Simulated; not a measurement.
# AlSiHS at 11 levels of theory: results, times and hardware

AlSiHS has 4 atoms, and is taken here with a charge of +1 and with spin multiplicity 2. A run at the CCSDT(Q)/cc-pVDZ level (59 basis functions) finished in 5.7 min, on 1 thread of an Arm Neoverse V1. Every run below took under ten minutes.

Neighbour distances: Al–S 2.20 Å, Al–Si 2.35 Å, S–H 1.35 Å. Single points, run with an electronic-structure code. Settings: cc-pVDZ (59 functions). Hardware for each run: 1 thread of an Arm Neoverse V1.

| Method | Energy (hartree) | Correlation energy (hartree) | Wall time | Notes |
| --- | --- | --- | --- | --- |
| PBE | −929.94239 | – | 8.0 s | unrestricted |
| r²SCAN | −930.30779 | – | 43 s | unrestricted |
| HF | −928.69039 | – | 8.0 s | unrestricted |
| B3LYP | −930.45142 | – | 9.0 s | unrestricted |
| PBE0 | −930.02143 | – | 7.0 s | unrestricted |
| ωB97M-V | −930.34399 | – | 30 s | unrestricted |
| B2PLYP | −930.01514 | – | 11 s | 15 frozen orbitals; unrestricted |
| RPA@PBE | −929.10063 | −0.44307 | 14 s | 15 frozen orbitals; unrestricted |
| MRCISD+Q(9,9) | −928.96812 | – | 37 s | frozen core; restricted open-shell |
| CCSD(T) | −928.96865 | −0.27827 | 50 s | 15 frozen orbitals; unrestricted |
| CCSDT(Q) | −928.97150 | −0.28111 | 5.7 min | 15 frozen orbitals; unrestricted |

No ratio to PBE is drawn for the higher levels, because of different settings or searches for a lower state. ⟨S²⟩ of the unrestricted determinant reaches 1.11, against 0.75 for a pure spin state. CCSDT(Q) lies 2.85 millihartree below CCSD(T). The T1 diagnostic reaches 0.080, so coupled cluster is less dependable here than usual.

The CCSDT(Q) run was launched with `dft run in.yaml --threads 1 --pin off --events-out ev --progress --plain --max-ram 2393MiB`.

Times are wall-clock times, each measured once on a host shared with other jobs, which makes it rough. The program was a development build of December 2026, and later builds may differ in speed. Unless noted, its times include a search for a lower state from other starts. Results belong to these settings; their convergence is not shown here.
